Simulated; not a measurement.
# Timings for CH4BeGeSi: HF and r²SCAN

CH4BeGeSi has 8 atoms, and is taken here as neutral and with spin multiplicity 1. A run at the r²SCAN-D4/def2-SVP level (93 basis functions) took 1.4 s, on 2 threads of an Arm Neoverse V2.

Neighbour distances include: Ge–Si 2.37 Å, Ge–C 2.01 Å, Be–Si 2.17 Å, Be–C 1.81 Å. Single points, run with an electronic-structure code. Each one ran with 2 threads of an Arm Neoverse V2.
- r²SCAN-D4 (def2-SVP, 93 functions; no search from other starts): 1.4 s; energy −2421.19911 hartree
- HF (STO-3G, 41 functions): 0.16 s; energy −2391.42558 hartree

No cost ratio is given, since the runs differ in settings.

The r²SCAN-D4/def2-SVP run was launched with `dft run input.yaml --threads 2 --pin off --max-ram 4350MiB --events-out events.jsonl --progress --plain --runs-dir runs`.

Times are wall-clock times, each measured once on a host shared with other jobs, which makes it rough. The times of the program are those of a development build of December 2026. Unless noted, its times include a search for a lower state from other starts. Results belong to these settings; their convergence is not shown here.
